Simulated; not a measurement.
# How long does HSE06 take for Zr18CH4O37?

The system is a slab of composition Zr18CH4O37. A run at the HSE06-D3(BJ) level (60 atoms, 1×1×1 k mesh) finished in 9.4 s, on one NVIDIA H100 GPU and 4 threads of an AMD EPYC 7R13 (Zen 3). Every run below took under a minute.

Cell: 60 atoms, edges of 10.798, 10.798 and 19.908 Å, angles of 90°, 90° and 60°. Single points, run with an electronic-structure code. Settings: a 1×1×1 k mesh; no spin polarisation. Each one ran with one NVIDIA H100 GPU and 4 threads of an AMD EPYC 7R13 (Zen 3).

| Method | Basis | Gap (eV) | Largest force (eV/Å) | Wall time | Notes |
| --- | --- | --- | --- | --- | --- |
| PBE-D3(BJ) | PAW, 420 eV | 3.60 | 1.203 | 1.7 s | also forces |
| r²SCAN+rVV10 | PAW, 500 eV | 4.05 | 1.282 | 10 s | also forces |
| HSE06-D3(BJ) | PAW, 420 eV | 5.21 | – | 9.4 s |  |

No ratio to PBE-D3(BJ) is drawn for r²SCAN+rVV10 or HSE06-D3(BJ), since the runs differ in settings. From PBE-D3(BJ) to HSE06-D3(BJ) the gap goes from 3.60 to 5.21 eV. The forces show that the atoms are well away from equilibrium.

Each time is the wall time of a single run on a host shared with other jobs, which makes it rough. Other jobs may have used the GPU too. The times of the program are those of a development build of December 2026. Gaps lie between the cell's highest filled and lowest empty level on the k mesh. Results belong to these settings; their convergence is not shown here.
